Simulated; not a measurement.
# How long does CCSD(T) take for C2H2FLi2O?

C2H2FLi2O has 8 atoms, and is taken here as neutral and with spin multiplicity 2. A run at the CCSD(T)/def2-SVP level (84 basis functions) needed 11 s, on 2 threads of an Intel Xeon Platinum 8375C (Ice Lake).

Neighbour distances include: C–O 1.25 Å, C–C 1.38 Å, Li–F 1.68 to 1.69 Å, Li–O 1.82 Å. Single points, computed with an electronic-structure code. Settings: unrestricted. Each run used 2 threads of an Intel Xeon Platinum 8375C (Ice Lake).
- PBE0 (def2-TZVPD, 206 functions; also forces): 6.0 s; energy −267.42949 hartree, dipole 2.61 D
- MP2 (def2-TZVPP, 190 functions; 4 frozen orbitals): 3.3 s; energy −267.19852 hartree, correlation energy −0.88037 hartree
- CCSD(T) (def2-SVP, 84 functions; 4 frozen orbitals): 11 s; energy −266.69092 hartree, correlation energy −0.68356 hartree

No ratio to PBE0/def2-TZVPD is drawn for MP2/def2-TZVPP or CCSD(T)/def2-SVP, since the runs differ in settings.

Another geometry was used too. Neighbour distances include: C–O 1.25 Å, C–C 1.34 Å, Li–F 1.65 to 1.70 Å, Li–O 1.72 Å. Single point, run with an electronic-structure code. Settings: def2-SVP (84 functions); unrestricted; no search from other starts. r²SCAN-D4 took 1.7 s on 2 threads of an Intel Xeon Platinum 8375C (Ice Lake). Result: energy −267.29128 hartree.

The CCSD(T)/def2-SVP run was launched with `dft run input.yaml --threads 2 --pin off --max-ram 4350MiB --events-out events.jsonl --progress --plain --runs-dir runs`.

Each time is the wall time of a single run on a host shared with other jobs, which makes it rough. The times of the program are those of a development build of December 2026. Unless noted, its times include a search for a lower state from other starts. The results hold for the settings shown, and need not be converged.
